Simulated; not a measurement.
# Hg7AlF16: results and run times by method

The system is a supercell of composition Hg7AlF16 with a charge of +1 per cell. A run at the r²SCAN level (24 atoms, 3×3×3 k mesh) needed 47 s, on 1 thread of an Intel Xeon Platinum 8375C (Ice Lake). Every run below took under five minutes.

Starting cell: 24 atoms, edges of 7.835 Å, angles of 60°, 14.17 Å³ per atom. Relaxation of the atoms, computed with an electronic-structure code. Further output: populations and field gradients. Settings: plane waves to 420 eV with PAW; a 3×3×3 k mesh; no spin polarisation. PBE took 69 s on 1 thread of an Intel Xeon Platinum 8375C (Ice Lake). Result: gap 0.89 eV.

Cell: 24 atoms, edges of 7.835 Å, angles of 60°, 14.17 Å³ per atom. Its atoms' positions may differ from those above. Single point with forces, stress, populations, fields on a grid and field gradients, computed with an electronic-structure code. Settings: plane waves to 500 eV with PAW; a 3×3×3 k mesh; no spin polarisation. r²SCAN took 47 s on 1 thread of an Intel Xeon Platinum 8375C (Ice Lake). Result: gap 1.43 eV, largest force 0.020 eV/Å.

The r²SCAN run was launched with `dft run input.yaml --threads 1 --pin off --max-ram 3072MiB --backend cpu --events-out ev --progress --plain --runs-dir out`.

Times are wall-clock times, each measured once on a host shared with other jobs, which makes it rough. The program was a development build of December 2026, and later builds may differ in speed. Gaps lie between the cell's highest filled and lowest empty level on the k mesh. The results hold for the settings shown, and need not be converged.
